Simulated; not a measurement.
# What HF and r²SCAN cost for C5H6BCl2F

C5H6BCl2F (SMILES FC12CC1CC2B(Cl)Cl) has 15 atoms, and is taken here as neutral and with spin multiplicity 1. A run at the r²SCAN-D4/def2-SVP level (164 basis functions) took 1.7 s, on 4 threads of an Intel Xeon Platinum 8488C (Sapphire Rapids). Every run below took under ten seconds.

Neighbour distances include: B–Cl 1.71 to 1.72 Å, C–F 1.36 Å, C–C 1.49 to 1.56 Å, B–C 1.59 Å. Single points, computed with an electronic-structure code. Each run used 4 threads of an Intel Xeon Platinum 8488C (Sapphire Rapids).

| Method | Basis | Energy (hartree) | Wall time | Notes |
| --- | --- | --- | --- | --- |
| r²SCAN-D4 | def2-SVP (164 functions) | −1238.50917 | 1.7 s | no search from other starts |
| HF | STO-3G (59 functions) | −1222.13483 | 0.26 s |  |

No cost ratio is given, since the runs differ in settings.

The r²SCAN-D4/def2-SVP run was launched with `dft run input.yaml --threads 4 --pin off --max-ram 7830MiB --events-out events.jsonl --progress --plain --runs-dir runs`.

Times are wall-clock times, each measured once on a host shared with other jobs, which makes it rough. The program was a development build of December 2026, and later builds may differ in speed. Unless noted, its times include a search for a lower state from other starts. Results belong to these settings; their convergence is not shown here.
